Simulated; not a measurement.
# What PBE and PBE0 cost for SnH4Cl

SnH4Cl has 6 atoms, and is taken here as neutral and with spin multiplicity 2. A geometry optimisation at the PBE0-D4/def2-SVP level (64 basis functions) took 74 s, on 2 threads of an Intel Xeon Platinum 8488C (Sapphire Rapids). Every run below took under five minutes.

Neighbour distances at the start: Sn–H 1.71 to 1.74 Å. No bond of normal length joins SnH4 and Cl, which come within 2.56 Å. Geometry optimisation, computed with an electronic-structure code. Settings: def2-SVP (64 functions); unrestricted; core potential. PBE0-D4 took 74 s on 2 threads of an Intel Xeon Platinum 8488C (Sapphire Rapids). Result: energy −676.53953 hartree, dipole 1.53 D.

Neighbour distances at the start: Sn–H 1.72 to 1.74 Å. No bond of normal length joins SnH4 and Cl, which come within 2.56 Å. Geometry optimisation, run with an electronic-structure code. Settings: def2-SVP (64 functions); unrestricted; core potential. PBE took 40 s on 1 thread of an Arm Neoverse V2. Result: energy −676.48151 hartree, dipole 1.59 D.

The PBE0-D4 run was launched with `dft run input.yaml --threads 2 --pin off --max-ram 3072MiB --backend cpu --events-out ev --progress --plain --runs-dir out`.

Each time is the wall time of a single run on a host shared with other jobs, which makes it rough. The times of the program are those of a development build of December 2026. Unless noted, its times include a search for a lower state from other starts. Results belong to these settings; their convergence is not shown here.
